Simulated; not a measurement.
Timings for C4Co: PBE, RPA@PBE and more

C4Co has 5 atoms, and is taken here as neutral and with spin multiplicity 2. A run at the RPA@PBE/def2-TZVP level (169 basis functions) took 17 s, on 4 threads of an Arm Neoverse N1, building on an earlier run. Every run below took under five minutes.

Neighbour distances: Co–C 1.91 to 2.00 Å, C–C 1.29 to 1.38 Å. Single points, computed with an electronic-structure code. Settings: unrestricted; no search from other starts. Each one ran with 4 threads of an Arm Neoverse N1.

Method     Basis                      Energy (hartree)  Correlation energy (hartree)  Dipole (D)  Wall time  Notes
PBE        def2-TZVP (169 functions)  −1534.59397       –                             1.54        19 s       also forces
r²SCAN-D4  def2-TZVP (169 functions)  −1534.90394       –                             –           28 s       started from an earlier run
HF         def2-TZVP (169 functions)  −1532.60528       –                             –           43 s       started from an earlier run
B3LYP-D4   6-31G (63 functions)       −1534.70960       –                             –           4.1 s      started from an earlier run
PBE0-D4    def2-TZVP (169 functions)  −1534.56487       –                             –           20 s       started from an earlier run
ωB97M-V    def2-TZVP (169 functions)  −1534.85765       –                             –           68 s       started from an earlier run
MP2        def2-TZVP (169 functions)  −1533.63664       −1.03134                      –           36 s       9 frozen orbitals; started from an earlier run
RPA@PBE    def2-TZVP (169 functions)  −1534.18839       −1.81070                      –           17 s       9 frozen orbitals; started from an earlier run

No ratio to PBE/def2-TZVP is drawn for the higher levels, since the runs differ in settings. ⟨S²⟩ of the unrestricted determinant reaches 2.87, against 0.75 for a pure spin state.

The RPA@PBE/def2-TZVP run was launched with:
    dft run in.yaml --threads 4 --pin off --events-out ev --progress --plain --max-ram 8704MiB

Each time is the wall time of a single run on a host shared with other jobs, which makes it rough. The program was a development build of December 2026, and later builds may differ in speed. The results hold for the settings shown, and need not be converged.
